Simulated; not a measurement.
# Si3H5O at 2 levels of theory: results, times and hardware

Si3H5O (SMILES [SiH]=[SiH]O[SiH3]) has 9 atoms, and is taken here as neutral and with spin multiplicity 2. A run at the r²SCAN-D4/def2-SVP level (93 basis functions) took 1.5 s, on 2 threads of an Intel Xeon 6975P-C (Granite Rapids). Every run below took under ten seconds.

Neighbour distances: Si–Si 2.20 Å, Si–O 1.60 to 1.64 Å, Si–H 1.46 to 1.52 Å. Single points, run with an electronic-structure code. Settings: unrestricted. Each run used 2 threads of an Intel Xeon 6975P-C (Granite Rapids).

| Method | Basis | Energy (hartree) | Wall time | Notes |
| --- | --- | --- | --- | --- |
| r²SCAN-D4 | def2-SVP (93 functions) | −946.22305 | 1.5 s | no search from other starts |
| HF | STO-3G (37 functions) | −933.45533 | 0.28 s |  |

No cost ratio is given, since the runs differ in settings.

The r²SCAN-D4/def2-SVP run was launched with `dft run input.yaml --threads 2 --pin off --max-ram 4350MiB --events-out events.jsonl --progress --plain --runs-dir runs`.

Times are wall-clock times, each measured once on a shared host, where other jobs can slow it. The times of the program are those of a development build of December 2026. Unless noted, its times include a search for a lower state from other starts. Results belong to these settings; their convergence is not shown here.
